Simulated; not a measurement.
# SnSiH6SO: results and run times by method

SnSiH6SO (SMILES O[SiH](S)[SnH3]) has 10 atoms, and is taken here as neutral and with spin multiplicity 1. A run at the CCSD(T)/def2-TZVPP level (249 basis functions) took 62 s, on 4 threads of an AMD EPYC 9R45 (Zen 5). Every run below took under five minutes.

Neighbour distances include: Sn–Si 2.57 Å, Si–S 2.13 Å, Si–O 1.65 Å, Sn–H 1.71 Å. Single points, computed with an electronic-structure code. Settings: core potential. Each run used 4 threads of an AMD EPYC 9R45 (Zen 5).

| Method | Basis | Energy (hartree) | Correlation energy (hartree) | HOMO–LUMO gap (eV) | Dipole (D) | Wall time | Notes |
| --- | --- | --- | --- | --- | --- | --- | --- |
| BLYP-D4 | def2-TZVPP (249 functions) | −980.86856 | – | 5.02 | – | 1.0 s |  |
| revPBE-D4 | def2-TZVPP (249 functions) | −980.84254 | – | 5.10 | – | 1.0 s |  |
| B97M-V | def2-TZVPP (249 functions) | −980.74348 | – | 5.53 | – | 3.4 s |  |
| r²SCAN-D4 | def2-TZVPP (249 functions) | −980.92759 | – | 5.62 | 1.63 | 2.1 s | also forces |
| BHLYP-D4 | def2-TZVPP (249 functions) | −980.83594 | – | 8.73 | – | 1.6 s |  |
| HSE06-D4 | def2-TZVPP (249 functions) | −980.58487 | – | 6.19 | – | 1.8 s |  |
| PBE0-D4 | def2-TZVPP (249 functions) | −980.60491 | – | 6.94 | – | 1.6 s |  |
| PBE-QIDH | def2-TZVPP (249 functions) | −980.22208 | – | – | – | 2.6 s | 15 frozen orbitals |
| MP2 | def2-QZVPP (459 functions) | −979.45527 | −1.13768 | – | – | 8.5 s | 15 frozen orbitals |
| RPA@PBE | def2-TZVPP (249 functions) | −979.63726 | −1.41066 | – | – | 2.5 s | 15 frozen orbitals |
| CCSD(T) | def2-TZVPP (249 functions) | −979.24445 | −0.95280 | – | – | 62 s | 15 frozen orbitals |

With matching settings and hardware, PBE-QIDH/def2-TZVPP took about 2.6 times as long as BLYP-D4/def2-TZVPP, RPA@PBE/def2-TZVPP about 2.5 times and CCSD(T)/def2-TZVPP about 62 times. No ratio to BLYP-D4/def2-TZVPP is drawn for r²SCAN-D4/def2-TZVPP or MP2/def2-QZVPP, since the runs differ in settings.

The CCSD(T)/def2-TZVPP run was launched with `dft run in.yaml --threads 4 --pin off --events-out ev --progress --plain --max-ram 10444MiB`.

Times are wall-clock times, each measured once on a host shared with other jobs, which makes it rough. The program was a development build of December 2026, and later builds may differ in speed. Unless noted, its times include a search for a lower state from other starts. Results belong to these settings; their convergence is not shown here.
